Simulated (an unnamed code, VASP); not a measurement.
# How long does r²SCAN take for Cs3KH4?

The system is a crystal of composition Cs3KH4. A relaxation of cell and atoms at the r²SCAN+rVV10 level (8 atoms, 4×4×4 k mesh) took 50 min in VASP, with 1 MPI rank on an AMD EPYC (Zen 5).

Starting cell: 8 atoms, space group P-43m, edges of 7.515 Å, angles of 90°, 53.06 Å³ per atom. Relaxation of cell and atoms, computed with VASP 6.6.1. Settings: plane waves to 550 eV with PAW (Cs_sv, H, K_sv); a 4×4×4 k mesh; no spin polarisation. r²SCAN+rVV10 took 50 min with 1 MPI rank on an AMD EPYC (Zen 5). Result: relaxed volume 54.59 Å³/atom, gap 3.16 eV.

The time of r²SCAN+rVV10 includes a first relaxation with PBE, which took 7.5 min.

Starting cell: 8 atoms, space group P-43m, edges of 6.137 Å, angles of 90°, 28.89 Å³ per atom. Relaxation of cell and atoms, run with the unnamed code. Settings: plane waves to 420 eV with PAW; a 4×4×4 k mesh; no spin polarisation. PBEsol result: relaxed volume 53.06 Å³/atom, gap 2.88 eV.

Each step of the r²SCAN+rVV10 run was launched with `mpirun -np 1 vasp_std > vasp.out`.

Times are wall-clock times, each measured once on a host shared with other jobs, which makes it rough. The unnamed code was a development build of December 2026. Gaps are read on the k mesh, which can miss the band edges. Results belong to these settings; their convergence is not shown here.
